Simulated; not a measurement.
# Si3H6Cl2: results and run times by method

Si3H6Cl2 (SMILES [SiH3][SiH](Cl)[SiH2]Cl) has 11 atoms, and is taken here as neutral and with spin multiplicity 1. A run at the CCSD(T)/def2-SVP level (120 basis functions) needed 7.8 s, on 2 threads of an Arm Neoverse V2.

Neighbour distances: Si–Cl 2.10 to 2.11 Å, Si–Si 2.35 to 2.36 Å, Si–H 1.49 Å. Single points, run with an electronic-structure code. Each run used 2 threads of an Arm Neoverse V2.
- MP2 (def2-TZVPP, 294 functions; 25 frozen orbitals): 7.5 s; energy −1790.19375 hartree, correlation energy −0.74463 hartree
- CCSD(T) (def2-SVP, 120 functions; 25 frozen orbitals): 7.8 s; energy −1789.47145 hartree, correlation energy −0.65119 hartree

No cost ratio is given, since the runs differ in settings.

Another geometry was used too. Neighbour distances: Si–Cl 2.03 to 2.05 Å, Si–Si 2.33 Å, Si–H 1.46 to 1.48 Å. Single point, computed with an electronic-structure code. Settings: def2-SVP (120 functions); no search from other starts. r²SCAN-D4 took 2.2 s on 2 threads of an Arm Neoverse V2. Result: energy −1791.86975 hartree, HOMO–LUMO gap 5.31 eV.

The CCSD(T)/def2-SVP run was launched with `dft run input.yaml --threads 2 --pin off --max-ram 5220MiB --events-out events.jsonl --progress --plain --runs-dir runs`.

Each time is the wall time of a single run on a host shared with other jobs, which makes it rough. The times of the program are those of a development build of December 2026. Unless noted, its times include a search for a lower state from other starts. The results hold for the settings shown, and need not be converged.
